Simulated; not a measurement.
# CH3F2OSi at 2 levels of theory: results, times and hardware

CH3F2OSi (SMILES F[SiH2]F.[CH][O]) has 8 atoms, and is taken here as neutral and with spin multiplicity 2. A run at the r²SCAN-D4/def2-SVP level (89 basis functions) needed 3.3 s, on 2 threads of an Arm Neoverse V2. Every run below took under ten seconds.

Neighbour distances: Si–F 1.60 to 1.61 Å, C–O 1.17 Å, Si–H 1.45 Å, C–H 1.09 Å. No bond of normal length joins CHO and SiH2F2, which come within 2.54 Å. Single points, computed with an electronic-structure code. Settings: unrestricted. Each run used 2 threads of an Arm Neoverse V2.
- r²SCAN-D4 (def2-SVP, 89 functions; no search from other starts): 3.3 s; energy −603.83165 hartree
- HF (STO-3G, 32 functions): 0.30 s; energy −594.58392 hartree

No ratio is drawn from the two times, since the runs differ in settings.

The r²SCAN-D4/def2-SVP run was launched with `dft run input.yaml --threads 2 --pin off --max-ram 4350MiB --events-out events.jsonl --progress --plain --runs-dir runs`.

Times are wall-clock times, each measured once on a host shared with other jobs, which makes it rough. The program was a development build of December 2026, and later builds may differ in speed. Unless noted, its times include a search for a lower state from other starts. The results hold for the settings shown, and need not be converged.
